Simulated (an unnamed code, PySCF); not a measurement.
# C4H8AlNS at 4 levels of theory: results, times and hardware

C4H8AlNS (SMILES N#CC[S+]1C[CH2][AlH2-]1) has 15 atoms, and is taken here as neutral and with spin multiplicity 1. A run at the CCSD(T)/def2-SVP level (146 basis functions) took 24 s in the unnamed code, on 4 threads of an Arm Neoverse V1.

Neighbour distances include: Al–S 2.59 Å, C–S 1.84 to 1.87 Å, Al–C 2.01 Å, C–N 1.16 Å. Single points, run with the unnamed code. Each one ran with 4 threads of an Arm Neoverse V1.
- MP2 (def2-TZVPP, 351 functions; 15 frozen orbitals): 10 s; energy −851.21708 hartree, correlation energy −1.12052 hartree
- CCSD(T) (def2-SVP, 146 functions; 15 frozen orbitals): 24 s; energy −850.64538 hartree, correlation energy −1.00903 hartree

No cost ratio is given, since the runs differ in settings.

Another geometry was used too. Neighbour distances include: Al–S 2.51 Å, C–S 1.83 to 1.84 Å, Al–C 2.02 Å, C–N 1.14 Å. NMR calculation with field gradients and fields on a grid, run with PySCF 2.14.0 (with in-house routines). Settings: pcSseg-1 (173 functions); density fitting; PBE0. Result: mean C shielding 139.5 ppm, mean H shielding 28.30 ppm, HOMO–LUMO gap 6.85 eV.

Another geometry was used too. Neighbour distances include: Al–S 2.51 Å, C–S 1.83 to 1.84 Å, Al–C 2.03 Å, C–N 1.14 Å. Single point, computed with the unnamed code. Settings: def2-SVP (146 functions); no search from other starts. r²SCAN-D4 took 2.1 s on 4 threads of an Arm Neoverse V1. Result: energy −852.03401 hartree.

The CCSD(T)/def2-SVP run was launched with `dft run input.yaml --threads 4 --pin off --max-ram 7830MiB --events-out events.jsonl --progress --plain --runs-dir runs`.

Each time is the wall time of a single run on a host shared with other jobs, which makes it rough. The unnamed code was a development build of December 2026, and later builds may differ in speed. Unless noted, its times include a search for a lower state from other starts. Results belong to these settings; their convergence is not shown here.
